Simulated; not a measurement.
# The cost of calculations on AlSi5

AlSi5 has 6 atoms, and is taken here with a charge of −1 and with spin multiplicity 1. A run at the PBE0-D4/def2-TZVPD level (258 basis functions) finished in 7.0 s, on 4 threads of an Arm Neoverse V2, building on an earlier run. Every run below took under ten seconds.

Neighbour distances: Si–Si 2.39 to 2.61 Å, Al–Si 2.54 Å. Single points, computed with an electronic-structure code. Settings: def2-TZVPD (258 functions); no search from other starts; started from an earlier run. Each one ran with 4 threads of an Arm Neoverse V2.

| Method | Energy (hartree) | HOMO–LUMO gap (eV) | Wall time |
| --- | --- | --- | --- |
| PBE-D4 | −1689.19785 | 2.18 | 3.8 s |
| PBE0-D4 | −1689.32800 | 3.46 | 7.0 s |

No cost ratio is given, because of a start from an earlier run.

The PBE0-D4 run was launched with `dft run in.yaml --threads 4 --pin off --events-out ev --progress --plain --max-ram 4787MiB`.

Times are wall-clock times, each measured once on a shared host, where other jobs can slow it. The times of the program are those of a development build of December 2026. Results belong to these settings; their convergence is not shown here.
